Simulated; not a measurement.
# C5H9B at 8 levels of theory: results, times and hardware

C5H9B (SMILES CBC#CCC) has 15 atoms, and is taken here as neutral and with spin multiplicity 1. A run at the CCSD(T)/def2-TZVPP level (312 basis functions) needed 20 min, on 4 threads of an Intel Xeon at 2.5 GHz.

Neighbour distances: C–C 1.21 to 1.53 Å, B–C 1.50 to 1.56 Å, C–H 1.09 to 1.10 Å, B–H 1.20 Å. Single points, computed with an electronic-structure code. Each one ran with 4 threads of an Intel Xeon at 2.5 GHz.

| Method | Basis | Energy (hartree) | Correlation energy (hartree) | HOMO–LUMO gap (eV) | Dipole (D) | Wall time | Notes |
| --- | --- | --- | --- | --- | --- | --- | --- |
| PBE-D4 | def2-TZVPP (312 functions) | −220.51737 | – | 3.69 | 1.79 | 17 s | also forces |
| r²SCAN-D4 | def2-TZVPP (312 functions) | −220.68786 | – | 4.18 | 1.77 | 20 s | also forces |
| PBE0-D4 | def2-TZVPP (312 functions) | −220.55210 | – | 5.80 | – | 17 s |  |
| ωB97M-V | def2-TZVPP (312 functions) | −220.70969 | – | 9.99 | 1.63 | 43 s | also forces |
| ωB97X-V | def2-TZVPP (312 functions) | −220.76368 | – | 10.28 | – | 38 s |  |
| B2PLYP | def2-TZVPP (312 functions) | −220.61906 | – | – | – | 34 s | 6 frozen orbitals |
| MP2 | def2-QZVPP (612 functions) | −220.29142 | −0.97739 | – | – | 90 s | 6 frozen orbitals |
| CCSD(T) | def2-TZVPP (312 functions) | −220.31869 | −1.01449 | – | – | 20 min | 6 frozen orbitals |

No ratio to PBE-D4/def2-TZVPP is drawn for the higher levels, because of different settings or possibly different loads on the hosts.

The CCSD(T)/def2-TZVPP run was launched with `dft run in.yaml --threads 4 --pin off --events-out ev --progress --plain --max-ram 10444MiB`.

Times are wall-clock times, each measured once on a shared host, where other jobs can slow it. The times of the program are those of a development build of December 2026. Unless noted, its times include a search for a lower state from other starts. Results belong to these settings; their convergence is not shown here.
